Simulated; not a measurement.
# Timings for Ga7AlN8: PBE, r²SCAN and more

The system is a periodic cell of composition Ga7AlN8. A relaxation of cell and atoms at the r²SCAN level (16 atoms, 6×6×6 k mesh) needed 2.5 min, on 8 threads of an Intel Xeon Platinum 8488C (Sapphire Rapids). Every run below took under five minutes.

Starting cell: 16 atoms, space group P1, edges of 5.493, 5.493 and 6.343 Å, angles of 90°, 106.8° and 99.6°, 11.28 Å³ per atom. Relaxations of cell and atoms, computed with an electronic-structure code. Settings: a 6×6×6 k mesh; no spin polarisation.
- LDA (plane waves to 420 eV with PAW (an earlier set)): 1.7 min on 8 threads of an Intel Xeon 6975P-C (Granite Rapids); relaxed volume 10.95 Å³/atom, gap 2.23 eV
- PBE (plane waves to 420 eV with PAW (an earlier set)): 2.1 min on 8 threads of an Intel Xeon 6975P-C (Granite Rapids); relaxed volume 11.62 Å³/atom, gap 1.82 eV
- r²SCAN (plane waves to 500 eV with PAW (an earlier set); also fields on a grid): 2.5 min on 8 threads of an Intel Xeon Platinum 8488C (Sapphire Rapids); relaxed volume 11.25 Å³/atom, gap 2.46 eV

No ratio to PBE is drawn for r²SCAN, since the runs differ in hardware and settings.

The r²SCAN run was launched with `dft run input.yaml --threads 8 --pin off --max-ram 22528MiB --backend cpu --events-out ev --progress --plain --runs-dir out`.

Each time is the wall time of a single run on a shared host, where other jobs can slow it. The times of the program are those of a development build of December 2026. Gaps are read on the k mesh, which can miss the band edges. The results hold for the settings shown, and need not be converged.
